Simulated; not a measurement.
# Mg6O5 at 6 levels of theory: results, times and hardware

Mg6O5 has 11 atoms, and is taken here as neutral and with spin multiplicity 5, which need not be its ground state. A run at the PBE0-D4/def2-TZVP level (347 basis functions) took 1.9 min, on 4 threads of an Arm Neoverse V2, building on an earlier run. Every run below took under ten minutes.

Neighbour distances: Mg–Mg 2.81 to 3.35 Å, Mg–O 1.94 to 2.05 Å. Single points, run with an electronic-structure code. Settings: unrestricted; no search from other starts. Each run used 4 threads of an Arm Neoverse V2.
- PBE-D4 (def2-TZVP, 347 functions; started from an earlier run): 23 s; energy −1576.03889 hartree
- r²SCAN-D4 (def2-TZVP, 347 functions; started from an earlier run): 58 s; energy −1576.83674 hartree
- HF (6-31G, 123 functions): 5.0 s; energy −1572.19715 hartree
- B3LYP-D4 (6-31G, 123 functions): 22 s; energy −1576.93994 hartree
- PBE0-D4 (def2-TZVP, 347 functions; started from an earlier run): 1.9 min; energy −1576.09616 hartree
- r²SCANh-D4 (def2-TZVP, 347 functions; started from an earlier run): 5.2 min; energy −1576.78107 hartree

On like hardware and at like settings, B3LYP-D4/6-31G took about 4.4 times as long as HF/6-31G. No ratio to HF/6-31G is drawn for PBE0-D4/def2-TZVP or r²SCANh-D4/def2-TZVP, since the runs differ in settings.

The PBE0-D4/def2-TZVP run was launched with `dft run in.yaml --threads 4 --pin off --events-out ev --progress --plain --max-ram 6963MiB`.

Times are wall-clock times, each measured once on a shared host, where other jobs can slow it. The program was a development build of December 2026, and later builds may differ in speed. The results hold for the settings shown, and need not be converged.
